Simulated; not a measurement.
# Nb3NiS6 at 2 levels of theory: results, times and hardware

The system is a crystal of composition Nb3NiS6. A run at the r²SCAN level (20 atoms, 7×7×3 k mesh) finished in 4.2 min, on 4 threads of an Intel Xeon Platinum 8259CL (Cascade Lake). Every run below took under five minutes.

Cell: 20 atoms, space group P6_322, edges of 5.768, 5.768 and 11.886 Å, angles of 90°, 90° and 120°, 17.12 Å³ per atom. Single points with forces, stress, populations and field gradients, computed with an electronic-structure code. Settings: a 7×7×3 k mesh; spin-polarised. Each one ran with 4 threads of an Intel Xeon Platinum 8259CL (Cascade Lake).
- PBE (plane waves to 420 eV with PAW): 2.0 min; no gap, pressure 1.3 GPa, largest force 0.017 eV/Å
- r²SCAN (plane waves to 500 eV with PAW): 4.2 min; no gap, pressure 1.1 GPa, largest force 0.129 eV/Å

No cost ratio is given, since the runs differ in settings.

The r²SCAN run was launched with `dft run input.yaml --threads 4 --pin off --max-ram 8192MiB --backend cpu --events-out ev --progress --plain --runs-dir out`.

Each time is the wall time of a single run on a host shared with other jobs, which makes it rough. The times of the program are those of a development build of December 2026. With spin, its times can include a search for a lower state. The results hold for the settings shown, and need not be converged.
